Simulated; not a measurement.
# In2AsN at 3 levels of theory: results, times and hardware

The system is a crystal of composition In2AsN. A run at the HSE06 level (8 atoms, 4×4×4 k mesh) needed 3.9 min, on 4 threads of an Arm Neoverse V2.

Cell: 8 atoms, space group R3m, edges of 13.274 Å, angles of 16.9°, 21.45 Å³ per atom. Single points with forces, stress and bands on a path, computed with an electronic-structure code. Settings: no spin polarisation. Each one ran with 4 threads of an Arm Neoverse V2.
- PBE (plane waves to 420 eV with PAW; 8×8×8 mesh): 21 s; no gap, pressure 2.7 GPa, largest force 0.154 eV/Å
- r²SCAN (plane waves to 500 eV with PAW; 8×8×8 mesh): 30 s; no gap, pressure 0.0 GPa, largest force 0.001 eV/Å
- HSE06 (plane waves to 420 eV with PAW; 4×4×4 mesh): 3.9 min; no gap, pressure −0.3 GPa, largest force 0.138 eV/Å

No ratio to PBE is drawn for r²SCAN or HSE06, since the runs differ in settings.

Starting cell: 4 atoms, space group R3m, edges of 7.036 Å, angles of 32.4°, 22.26 Å³ per atom. Relaxation of cell and atoms, computed with an electronic-structure code. Settings: plane waves to 500 eV with PAW; an 8×8×8 k mesh; no spin polarisation. r²SCAN took 3.3 min on 2 threads of an Arm Neoverse N1. Result: relaxed volume 21.50 Å³/atom, no gap.

The HSE06 run was launched with `dft run input.yaml --threads 4 --pin off --max-ram 6451MiB --backend cpu --events-out ev --progress --plain --runs-dir out`.

Each time is the wall time of a single run on a shared host, where other jobs can slow it. The program was a development build of December 2026, and later builds may differ in speed. The 4×4×4 mesh is coarse, and a denser one would cost more. Results belong to these settings; their convergence is not shown here.
